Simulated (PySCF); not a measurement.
# Timings for GdH2S2: TPSS and M06-L

GdH2S2 has 5 atoms, and is taken here as neutral and with spin multiplicity 1. A run at the M06-L level (77 basis functions) needed 6.7 s in PySCF, on 2 threads of an Intel Xeon Platinum 8259CL (Cascade Lake), building on an earlier run. Every run below took under ten seconds.

Neighbour distances: Gd–S 2.74 Å, S–H 1.36 Å. Single points with forces, computed with PySCF 2.14.0. Settings: Gd lcecp-0-SVP with ECP54, S def2-SVP, H def2-SVP (77 functions); density fitting; 8 f electrons in the core, outside the multiplicity; started from an earlier run. Hardware for each run: 2 threads of an Intel Xeon Platinum 8259CL (Cascade Lake).

| Method | Energy (hartree) | HOMO–LUMO gap (eV) | Dipole (D) | Wall time |
| --- | --- | --- | --- | --- |
| M06-L | −827.34012 | 3.15 | 8.27 | 6.7 s |
| TPSS | −827.37852 | 2.58 | 7.70 | 6.8 s |

No cost ratio is given, because of a start from an earlier run.

The M06-L run was launched with `OMP_NUM_THREADS=2 python run.py`.

Times are wall-clock times, each measured once on a shared host, where other jobs can slow it. The results hold for the settings shown, and need not be converged.
